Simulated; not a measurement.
# The cost of calculations on CH2Cl

CH2Cl has 4 atoms, and is taken here with a charge of −1 and with spin multiplicity 1. A run at the CCSD(T)/def2-TZVPPD level (122 basis functions) needed 56 s, on 2 threads of an Intel Xeon at 2.5 GHz.

Neighbour distances: C–Cl 1.75 Å. No bond of normal length joins CCl, H and H, which come within 0.80 Å. Single points, run with an electronic-structure code. Settings: def2-TZVPPD (122 functions). Hardware for each run: 2 threads of an Intel Xeon at 2.5 GHz.

| Method | Energy (hartree) | Correlation energy (hartree) | HOMO–LUMO gap (eV) | Wall time | Notes |
| --- | --- | --- | --- | --- | --- |
| PBE-D4 | −499.10247 | – | – | 7.0 s |  |
| r²SCAN-D4 | −499.27931 | – | – | 9.5 s |  |
| B3LYP-D4 | −499.36871 | – | – | 7.5 s |  |
| PBE0-D4 | −499.13376 | – | 1.86 | 7.5 s |  |
| ωB97M-V | −499.29306 | – | – | 24 s |  |
| CCSD(T) | −498.76400 | −0.42611 | – | 56 s | 6 frozen orbitals |

At the same numerical settings on the same kind of machine, r²SCAN-D4 took about 1.4 times as long as PBE-D4, ωB97M-V about 3.3 times and CCSD(T) about 8.0 times. The highest filled level lies above zero in at least one run, where the extra charge is then held only by the finite basis.

The CCSD(T) run was launched with `dft run in.yaml --threads 2 --pin off --events-out ev --progress --plain --max-ram 4352MiB`.

Times are wall-clock times, each measured once on a shared host, where other jobs can slow it. The times of the program are those of a development build of December 2026. Unless noted, its times include a search for a lower state from other starts. The results hold for the settings shown, and need not be converged.
